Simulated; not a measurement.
# How long does CCSD(T) take for CH4BOS?

CH4BOS (SMILES [CH2+]OBS) has 8 atoms, and is taken here with a charge of +1 and with spin multiplicity 1. A run at the CCSD(T)/def2-TZVPP level (191 basis functions) took 65 s, on 2 threads of an Arm Neoverse V1.

Neighbour distances include: B–S 1.74 Å, C–O 1.23 Å, B–O 1.47 Å, S–H 1.35 Å. Single points, computed with an electronic-structure code. Settings: def2-TZVPP (191 functions). Each run used 2 threads of an Arm Neoverse V1.
- PBE-D4: 2.3 s; energy −538.22958 hartree
- r²SCAN-D4: 4.8 s; energy −538.46542 hartree
- B3LYP-D4: 3.3 s; energy −538.60509 hartree
- PBE0-D4: 3.2 s; energy −538.26927 hartree, HOMO–LUMO gap 4.73 eV
- ωB97M-V: 10 s; energy −538.49414 hartree
- CCSD(T) (8 frozen orbitals): 65 s; energy −537.81648 hartree, correlation energy −0.71087 hartree

With matching settings and hardware, r²SCAN-D4 took about 2.1 times as long as PBE-D4, ωB97M-V about 4.3 times and CCSD(T) about 28 times.

The CCSD(T) run was launched with `dft run in.yaml --threads 2 --pin off --events-out ev --progress --plain --max-ram 4352MiB`.

Each time is the wall time of a single run on a shared host, where other jobs can slow it. The program was a development build of December 2026, and later builds may differ in speed. Unless noted, its times include a search for a lower state from other starts. The results hold for the settings shown, and need not be converged.
